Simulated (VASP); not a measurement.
# Timings for SrNiO5I2: PBEsol and r²SCAN

The system is a crystal of composition SrNiO5I2. A run at the r²SCAN level (9 atoms, 5×5×5 k mesh) finished in 18 min in VASP, with 1 MPI rank on an AMD EPYC (Zen 5).

Cell: 9 atoms, space group Immm, edges of 6.188, 3.994 and 7.105 Å, angles of 73.7°, 64.2° and 90°, 16.69 Å³ per atom. Single points with forces and stress, run with VASP 6.6.1. Settings: a 5×5×5 k mesh; no spin polarisation.
- PBEsol-D3(BJ) (plane waves to 520 eV with PAW (I, Ni, O, Sr_sv)): 4.5 min with 1 MPI rank on an Intel Xeon; no gap, pressure −15.6 GPa, largest force 0.810 eV/Å
- r²SCAN (plane waves to 660 eV with PAW (I, Ni, O, Sr_sv); also fields on a grid): 18 min with 1 MPI rank on an AMD EPYC (Zen 5); no gap, pressure −12.3 GPa, largest force 1.065 eV/Å

No ratio is drawn from the two times, since the runs differ in hardware and settings. The forces show that the atoms are well away from equilibrium. The time of r²SCAN includes a first step with PBE, which took 6.0 min.

Each step of the r²SCAN run was launched with `mpirun -np 1 vasp_std > vasp.out`.

Each time is the wall time of a single run on a host shared with other jobs, which makes it rough. Results belong to these settings; their convergence is not shown here.
